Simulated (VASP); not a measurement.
Timings for AmS: PBE and HSE06

The system is a crystal of composition AmS. A run at the HSE06 level (2 atoms, 6×6×6 k mesh) took 44 min in VASP, with 4 MPI ranks on an AMD EPYC 9R14 (Zen 4).

Cell: 2 atoms, space group Fm-3m, edges of 4.180 Å, angles of 60°, 25.83 Å³ per atom. Single points, computed with VASP 6.6.1.

Method  Basis                k mesh    Gap (eV)  Pressure (GPa)  Net moment (μB)  Wall time  Hardware                                                      Notes
PBE+U   PAW (Am, S), 500 eV  10×10×10  none      −9.6            –                58 s       1 MPI rank, Intel Xeon Platinum 8252C (Skylake/Cascade Lake)  U = 4 eV on Am; no spin polarisation
HSE06   PAW (Am, S), 450 eV  6×6×6     none      −3.5            7.00             44 min     4 MPI ranks, AMD EPYC 9R14 (Zen 4)                            spin-polarised; also populations

No ratio is drawn from the two times, since the runs differ in hardware and settings. The time of HSE06 includes a first step with PBE, which took 18 s.

Each step of the HSE06 run was launched with:
    mpirun -np 4 vasp_std > vasp.out

Times are wall-clock times, each measured once on a shared host, where other jobs can slow it. Some runs may not have reached the lowest state. Results belong to these settings; their convergence is not shown here.
